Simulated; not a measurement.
# Timings for Si5C2: PBE and r²SCAN

The system is a crystal of composition Si5C2. A run at the r²SCAN level (7 atoms, 8×8×8 k mesh) needed 23 s, on 1 thread of an Intel Xeon at 2.5 GHz (Skylake/Cascade Lake). Every run below took under five minutes.

Starting cell: 7 atoms, space group I4/m, edges of 5.270 Å, angles of 105.4°, 105.4° and 118°, 15.83 Å³ per atom. Relaxation of cell and atoms, computed with an electronic-structure code. Settings: plane waves to 420 eV with PAW; a 4×4×4 k mesh; no spin polarisation. PBE took 1.8 min on 1 thread of an Intel Xeon at 2.5 GHz (Skylake/Cascade Lake). Result: relaxed volume 14.14 Å³/atom, no gap.

A busy host probably lengthened the run of PBE.

Another cell: 7 atoms, space group I4/mmm, edges of 5.055 Å, angles of 107°, 107° and 114.4°, 14.12 Å³ per atom. Single point with forces and stress, computed with an electronic-structure code. Settings: plane waves to 500 eV with PAW; an 8×8×8 k mesh; no spin polarisation. r²SCAN took 23 s on 1 thread of an Intel Xeon at 2.5 GHz (Skylake/Cascade Lake). Result: no gap, pressure −1.4 GPa, largest force 0.155 eV/Å.

The r²SCAN run was launched with `dft run input.yaml --threads 1 --pin off --max-ram 2560MiB --backend cpu --events-out ev --progress --plain --runs-dir out`.

Times are wall-clock times, each measured once on a host shared with other jobs, which makes it rough. The program was a development build of December 2026, and later builds may differ in speed. Results belong to these settings; their convergence is not shown here.
